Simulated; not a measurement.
Al48As47 at 2 levels of theory: results, times and hardware

The system is a supercell of composition Al48As47 with a charge of −1 per cell. A run at the HSE06 level (95 atoms, 1×1×1 shifted k mesh) finished in 59 s, on one NVIDIA H100 GPU and 11 threads of an AMD EPYC 7R13 (Zen 3). Every run below took under a minute.

Cell: 95 atoms, edges of 12.012, 13.871 and 13.158 Å, angles of 90°, 23.08 Å³ per atom. Single points with forces, populations and analysis of states, run with an electronic-structure code. Settings: a 1×1×1 shifted k mesh; no spin polarisation; symmetry off. Each one ran with one NVIDIA H100 GPU and 11 threads of an AMD EPYC 7R13 (Zen 3).

Method  Basis        Gap (eV)  Largest force (eV/Å)  Wall time
r²SCAN  PAW, 500 eV  1.22      0.174                 17 s
HSE06   PAW, 420 eV  1.53      0.148                 59 s

No ratio is drawn from the two times, since the runs differ in settings.

The HSE06 run was launched with:
    dft run in.yaml --threads 11 --pin off --max-ram 161500MiB --runs-dir r --events-out ev --progress --plain --backend cuda --devices 0, --max-vram 75GiB

Each time is the wall time of a single run on a shared host, where other jobs can slow it. Other jobs may have used the GPU too. The program was a development build of December 2026, and later builds may differ in speed. Gaps lie between the cell's highest filled and lowest empty level on the k mesh. The results hold for the settings shown, and need not be converged.
